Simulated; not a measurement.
# Mg4Ga3Al5O16 at 2 levels of theory: results, times and hardware

The system is a periodic cell of composition Mg4Ga3Al5O16. A run at the HSE06 level (56 atoms, 1×1×1 k mesh) finished in 67 s, on 7 threads of an Arm Neoverse V2. Every run below took under five minutes.

Cell: 56 atoms, space group P1, edges of 8.203 Å, angles of 90°, 9.86 Å³ per atom. Single point with forces, populations and analysis of states, computed with an electronic-structure code. Settings: plane waves to 420 eV with PAW; a 1×1×1 k mesh; no spin polarisation. HSE06 took 67 s on 7 threads of an Arm Neoverse V2. Result: gap 6.08 eV, largest force 0.168 eV/Å.

Starting cell: 56 atoms, space group P1, edges of 8.202 Å, angles of 90°, 9.85 Å³ per atom. Relaxation of the atoms and part of the cell, run with an electronic-structure code. Further output: populations. Settings: plane waves to 420 eV with PAW; a 1×1×1 shifted k mesh; no spin polarisation; symmetry off. PBEsol took 23 s on 7 threads of an Arm Neoverse V2. Result: relaxed volume 9.86 Å³/atom, gap 5.21 eV.

The HSE06 run was launched with `dft run in.yaml --threads 7 --pin off --max-ram 13300MiB --runs-dir r --events-out ev --progress --plain`.

Times are wall-clock times, each measured once on a shared host, where other jobs can slow it. The times of the program are those of a development build of December 2026. Gaps are read on the k mesh, which can miss the band edges. The 1×1×1 mesh is coarse, and a denser one would cost more. The results hold for the settings shown, and need not be converged.
